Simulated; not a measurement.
# C2H9NOSi: results and run times by method

C2H9NOSi (SMILES C[SiH](N)CO) has 14 atoms, and is taken here as neutral and with spin multiplicity 1. A run at the CCSD(T)/def2-TZVPP level (292 basis functions) took 6.1 min, on 4 threads of an Arm Neoverse V1. Every run below took under ten minutes.

Neighbour distances include: Si–N 1.74 Å, Si–C 1.86 to 1.89 Å, C–O 1.42 Å, Si–H 1.50 Å. Single points, computed with an electronic-structure code. Each one ran with 4 threads of an Arm Neoverse V1.

| Method | Basis | Energy (hartree) | Correlation energy (hartree) | HOMO–LUMO gap (eV) | Dipole (D) | Wall time | Notes |
| --- | --- | --- | --- | --- | --- | --- | --- |
| BLYP-D4 | def2-TZVPP (292 functions) | −501.16553 | – | 5.28 | – | 2.8 s |  |
| revPBE-D4 | def2-TZVPP (292 functions) | −501.13199 | – | 5.38 | – | 2.8 s |  |
| B97M-V | def2-TZVPP (292 functions) | −501.12680 | – | 6.02 | – | 12 s |  |
| r²SCAN-D4 | def2-TZVPP (292 functions) | −501.08965 | – | 6.26 | 2.45 | 6.5 s | also forces |
| HSE06-D4 | def2-TZVPP (292 functions) | −500.85563 | – | 6.92 | – | 4.5 s |  |
| PBE0-D4 | def2-TZVPP (292 functions) | −500.87437 | – | 7.70 | – | 4.1 s |  |
| ωB97X-V | def2-TZVPP (292 functions) | −501.12199 | – | 12.02 | – | 11 s |  |
| PBE-QIDH | def2-TZVPP (292 functions) | −500.75486 | – | – | – | 8.0 s | 9 frozen orbitals |
| MP2 | def2-QZVPP (568 functions) | −500.37792 | −1.00485 | – | – | 39 s | 9 frozen orbitals |
| RPA@PBE | def2-TZVPP (292 functions) | −500.84383 | −1.54702 | – | – | 8.0 s | 9 frozen orbitals |
| CCSD(T) | def2-TZVPP (292 functions) | −500.37561 | −1.02197 | – | – | 6.1 min | 9 frozen orbitals |

On like hardware and at like settings, PBE-QIDH/def2-TZVPP took about 2.9 times as long as BLYP-D4/def2-TZVPP, RPA@PBE/def2-TZVPP about 2.9 times and CCSD(T)/def2-TZVPP about 130 times. No ratio to BLYP-D4/def2-TZVPP is drawn for r²SCAN-D4/def2-TZVPP or MP2/def2-QZVPP, since the runs differ in settings.

The CCSD(T)/def2-TZVPP run was launched with `dft run in.yaml --threads 4 --pin off --events-out ev --progress --plain --max-ram 10444MiB`.

Times are wall-clock times, each measured once on a host shared with other jobs, which makes it rough. The program was a development build of December 2026, and later builds may differ in speed. Unless noted, its times include a search for a lower state from other starts. Results belong to these settings; their convergence is not shown here.
